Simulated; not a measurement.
# How long does CCSD(T) take for CH5PZn?

CH5PZn (SMILES [CH3][Zn][PH2]) has 8 atoms, and is taken here as neutral and with spin multiplicity 1. A run at the CCSD(T)/def2-TZVPP level (207 basis functions) needed 97 s, on 2 threads of an Arm Neoverse V1. Every run below took under five minutes.

Neighbour distances: Zn–P 2.29 Å, Zn–C 1.95 Å, P–H 1.42 Å, C–H 1.09 Å. Single points, run with an electronic-structure code. Each one ran with 2 threads of an Arm Neoverse V1.

| Method | Basis | Energy (hartree) | Correlation energy (hartree) | HOMO–LUMO gap (eV) | Dipole (D) | Wall time | Notes |
| --- | --- | --- | --- | --- | --- | --- | --- |
| BLYP-D4 | def2-TZVPP (207 functions) | −2161.95763 | – | 4.46 | – | 3.1 s |  |
| revPBE-D4 | def2-TZVPP (207 functions) | −2161.71222 | – | 4.61 | – | 2.9 s |  |
| B97M-V | def2-TZVPP (207 functions) | −2161.44945 | – | 4.88 | – | 15 s |  |
| r²SCAN-D4 | def2-TZVPP (207 functions) | −2161.82585 | – | 5.06 | 1.23 | 7.5 s | also forces |
| HSE06-D4 | def2-TZVPP (207 functions) | −2161.45325 | – | 5.59 | – | 4.8 s |  |
| PBE0-D4 | def2-TZVPP (207 functions) | −2161.46506 | – | 6.34 | – | 4.5 s |  |
| r²SCANh-D4 | def2-TZVPP (207 functions) | −2161.80648 | – | 5.69 | – | 7.5 s |  |
| PBE-QIDH | def2-TZVPP (207 functions) | −2161.12104 | – | – | – | 7.5 s | 15 frozen orbitals |
| MP2 | def2-QZVPP (377 functions) | −2160.31033 | −0.91593 | – | – | 23 s | 15 frozen orbitals |
| RPA@PBE | def2-TZVPP (207 functions) | −2160.53588 | −1.25611 | – | – | 6.5 s | 15 frozen orbitals |
| CCSD(T) | def2-TZVPP (207 functions) | −2160.21526 | −0.87410 | – | – | 97 s | 15 frozen orbitals |

On like hardware and at like settings, PBE-QIDH/def2-TZVPP took about 2.4 times as long as BLYP-D4/def2-TZVPP, RPA@PBE/def2-TZVPP about 2.1 times and CCSD(T)/def2-TZVPP about 31 times. No ratio to BLYP-D4/def2-TZVPP is drawn for r²SCAN-D4/def2-TZVPP or MP2/def2-QZVPP, since the runs differ in settings.

The CCSD(T)/def2-TZVPP run was launched with `dft run in.yaml --threads 2 --pin off --events-out ev --progress --plain --max-ram 4352MiB`.

Times are wall-clock times, each measured once on a host shared with other jobs, which makes it rough. The program was a development build of December 2026, and later builds may differ in speed. Unless noted, its times include a search for a lower state from other starts. Results belong to these settings; their convergence is not shown here.
